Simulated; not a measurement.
# CHBSi: results and run times by method

CHBSi has 4 atoms, and is taken here as neutral and with spin multiplicity 1. A run at the CCSDT(Q)/cc-pVTZ level (108 basis functions) finished in 30 s, on one NVIDIA H100 GPU and 2 threads of an AMD EPYC 7R13 (Zen 3).

Neighbour distances: Si–C 1.73 Å, B–Si 1.81 Å, B–C 1.41 Å, Si–H 1.49 Å. Single points, run with an electronic-structure code.

| Method | Basis | Energy (hartree) | Correlation energy (hartree) | Wall time | Hardware | Notes |
| --- | --- | --- | --- | --- | --- | --- |
| LDA | cc-pVTZ (108 functions) | −351.06908 | – | 2.0 s | 1 thread, AMD EPYC 7R13 (Zen 3) | unrestricted |
| PBE | cc-pVTZ (108 functions) | −352.62450 | – | 11 s | 1 thread, AMD EPYC 7R13 (Zen 3) | unrestricted |
| r²SCAN | cc-pVTZ (108 functions) | −352.79491 | – | 8.5 s | 1 thread, AMD EPYC 7R13 (Zen 3) | unrestricted |
| HF | cc-pVTZ (108 functions) | −351.88108 | – | 5.5 s | 1 thread, AMD EPYC 7R13 (Zen 3) | unrestricted |
| B3LYP | cc-pVTZ (108 functions) | −352.88123 | – | 7.0 s | 1 thread, AMD EPYC 7R13 (Zen 3) | unrestricted |
| PBE0 | cc-pVTZ (108 functions) | −352.65024 | – | 6.0 s | 1 thread, AMD EPYC 7R13 (Zen 3) | unrestricted |
| ωB97M-V | cc-pVTZ (108 functions) | −352.81722 | – | 19 s | 1 thread, AMD EPYC 7R13 (Zen 3) | unrestricted |
| B2PLYP | cc-pVTZ (108 functions) | −352.67811 | – | 10 s | 1 thread, AMD EPYC 7R13 (Zen 3) | 7 frozen orbitals; unrestricted |
| RPA@PBE | cc-pVTZ (108 functions) | −352.43388 | −0.60138 | 12 s | 1 thread, AMD EPYC 7R13 (Zen 3) | 7 frozen orbitals; unrestricted |
| MRCISD+Q(8,8) | cc-pVDZ (51 functions) | −352.17022 | – | 9.0 s | 1 thread, Intel Xeon 6975P-C (Granite Rapids) | frozen core |
| CCSD(T) | cc-pVTZ (108 functions) | −352.26134 | −0.40134 | 3.6 s | 1 thread, AMD EPYC 7R13 (Zen 3) | 7 frozen orbitals |
| CCSD(T) | def2-QZVPP (214 functions) | −352.29190 | −0.42036 | 42 s | 1 thread, Arm Neoverse V2 | 7 frozen orbitals |
| CCSDT(Q) | cc-pVTZ (108 functions) | −352.26482 | −0.40482 | 30 s | 1 × NVIDIA H100 + 2 threads, AMD EPYC 7R13 (Zen 3) | 7 frozen orbitals |

No ratio to PBE/cc-pVTZ is drawn for the higher levels, because of different hardware or settings or searches for a lower state. ⟨S²⟩ of the unrestricted determinant reaches 0.85, against 0.00 for a pure spin state. CCSDT(Q)/cc-pVTZ lies 3.48 millihartree below CCSD(T)/cc-pVTZ.

Another geometry was used too. Neighbour distances: Si–C 1.75 Å, B–Si 2.10 Å, B–C 1.41 Å, Si–H 1.51 Å. Single points, computed with an electronic-structure code. Settings: unrestricted. Each one ran with 1 thread of an Arm Neoverse N1.

| Method | Basis | Energy (hartree) | Correlation energy (hartree) | Wall time | Notes |
| --- | --- | --- | --- | --- | --- |
| PBE | cc-pVDZ (51 functions) | −352.58660 | – | 9.5 s |  |
| MP2 | 6-31G (33 functions) | −351.93234 | −0.16550 | 1.4 s | 7 frozen orbitals |

No cost ratio is given, since the runs differ in settings. ⟨S²⟩ of the unrestricted determinant reaches 1.17, against 0.00 for a pure spin state.

The CCSDT(Q)/cc-pVTZ run was launched with `dft run in.yaml --threads 2 --pin off --events-out ev --progress --plain --max-ram 24576MiB --backend cuda --devices 0, --max-vram 18GiB`.

Times are wall-clock times, each measured once on a host shared with other jobs, which makes it rough. Other jobs may have used the GPU too. The program was a development build of December 2026, and later builds may differ in speed. Unless noted, its times include a search for a lower state from other starts. The results hold for the settings shown, and need not be converged.
